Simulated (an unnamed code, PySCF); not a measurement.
# Si2NH6 at 3 levels of theory: results, times and hardware

Si2NH6 has 9 atoms, and is taken here with a charge of −1 and with spin multiplicity 1.

Neighbour distances at the start: Si–Si 2.67 Å, Si–N 1.69 to 1.80 Å, Si–H 1.47 to 1.52 Å, N–H 1.01 Å. Geometry optimisations, computed with the unnamed code.
- PBE-D4 (def2-SVP, 80 functions): 20 s on 1 thread of an Arm Neoverse V2; energy −636.76262 hartree
- PBE0-D4 (def2-TZVPD, 177 functions): 81 s on 2 threads of an Arm Neoverse V1; energy −637.11028 hartree

No cost ratio is given, since the runs differ in hardware and settings.

The geometry is the same as at the start above. Single point, run with PySCF 2.14.0. Settings: jun-cc-pV(D+d)Z (102 functions), CCSD(T) (11 frozen orbitals). Result: energy −636.27120 hartree, correlation energy −0.46016 hartree.

The CCSD(T)/jun-cc-pV(D+d)Z run was launched with `OMP_NUM_THREADS=1 python calc.py`.

Times are wall-clock times, each measured once on a shared host, where other jobs can slow it. The times of the unnamed code are those of a development build of December 2026. Unless noted, its times include a search for a lower state from other starts. The results hold for the settings shown, and need not be converged.
